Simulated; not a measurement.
What HF and r²SCAN cost for Al2H2Br2Cl2

Al2H2Br2Cl2 has 8 atoms, and is taken here as neutral and with spin multiplicity 1. A run at the r²SCAN-D4/def2-SVP level (146 basis functions) finished in 5.1 s, on 2 threads of an Arm Neoverse V2.

Neighbour distances: Al–Br 2.24 Å, Al–Cl 2.01 to 2.17 Å, Al–Al 2.77 Å, Al–H 1.52 to 1.74 Å. Single points, run with an electronic-structure code. Hardware for each run: 2 threads of an Arm Neoverse V2.

Method     Basis                     Energy (hartree)  HOMO–LUMO gap (eV)  Wall time  Notes
r²SCAN-D4  def2-SVP (146 functions)  −6553.87987       6.04                5.1 s      no search from other starts
HF         STO-3G (74 functions)     −6478.03968       –                   0.71 s

No cost ratio is given, since the runs differ in settings.

The r²SCAN-D4/def2-SVP run was launched with:
    dft run input.yaml --threads 2 --pin off --max-ram 6090MiB --events-out events.jsonl --progress --plain --runs-dir runs

Each time is the wall time of a single run on a shared host, where other jobs can slow it. The program was a development build of December 2026, and later builds may differ in speed. Unless noted, its times include a search for a lower state from other starts. The results hold for the settings shown, and need not be converged.
